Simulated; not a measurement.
CHAlNNa at 2 levels of theory: results, times and hardware

CHAlNNa (SMILES [Na][CH]=[N][Al]) has 5 atoms, and is taken here as neutral and with spin multiplicity 3, which need not be its ground state. A run at the r²SCAN-D4/def2-SVP level (66 basis functions) took 6.6 s, on 1 thread of an Intel Xeon at 2.5 GHz (Skylake/Cascade Lake). Every run below took under ten seconds.

Neighbour distances: Al–N 1.76 Å, Na–C 2.92 Å, C–N 1.26 Å, C–H 1.09 Å. Single points, run with an electronic-structure code. Settings: unrestricted. Hardware for each run: 1 thread of an Intel Xeon at 2.5 GHz (Skylake/Cascade Lake).

Method     Basis                    Energy (hartree)  Wall time  Notes
r²SCAN-D4  def2-SVP (66 functions)  −497.77832        6.6 s      no search from other starts
HF         STO-3G (29 functions)    −490.32682        1.2 s

No cost ratio is given, since the runs differ in settings.

The r²SCAN-D4/def2-SVP run was launched with:
    dft run input.yaml --threads 1 --pin off --max-ram 2610MiB --events-out events.jsonl --progress --plain --runs-dir runs

Each time is the wall time of a single run on a shared host, where other jobs can slow it. The times of the program are those of a development build of December 2026. Unless noted, its times include a search for a lower state from other starts. The results hold for the settings shown, and need not be converged.
